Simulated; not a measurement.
# The cost of calculations on Si12N16Cl

The system is a supercell of composition Si12N16Cl. A run at the HSE06 level (29 atoms, 1×1×1 shifted k mesh) needed 28 s, on 8 threads of an Arm Neoverse V1, building on an earlier run. Every run below took under a minute.

Cell: 29 atoms, edges of 7.663, 7.663 and 5.852 Å, angles of 90°, 90° and 120°, 10.26 Å³ per atom. Single points with forces, run with an electronic-structure code. Settings: a 1×1×1 shifted k mesh; spin-polarised; total moment held. Hardware for each run: 8 threads of an Arm Neoverse V1.

| Method | Basis | Gap (eV) | Largest force (eV/Å) | Net moment (μB) | Wall time | Notes |
| --- | --- | --- | --- | --- | --- | --- |
| PBE | PAW (an earlier set), 550 eV | 0.64 | 0.025 | 1.00 | 4.0 s |  |
| r²SCAN | PAW (an earlier set), 500 eV | 0.90 | 0.221 | 1.00 | 6.8 s |  |
| HSE06 | PAW (an earlier set), 420 eV | 1.83 | 0.479 | 1.00 | 28 s | started from an earlier run; also populations, field gradients and analysis of states |

No ratio to PBE is drawn for r²SCAN or HSE06, since the runs differ in settings. At one k point in this cell, the results of HSE06 may be off.

The HSE06 run was launched with `dft run input.yaml --threads 8 --pin off --max-ram 18841MiB --backend cpu --events-out ev --progress --plain --runs-dir out`.

Each time is the wall time of a single run on a host shared with other jobs, which makes it rough. The program was a development build of December 2026, and later builds may differ in speed. With spin, its times can include a search for a lower state. Gaps lie between the cell's highest filled and lowest empty level on the k mesh. The 1×1×1 mesh is coarse, and a denser one would cost more. The results hold for the settings shown, and need not be converged.
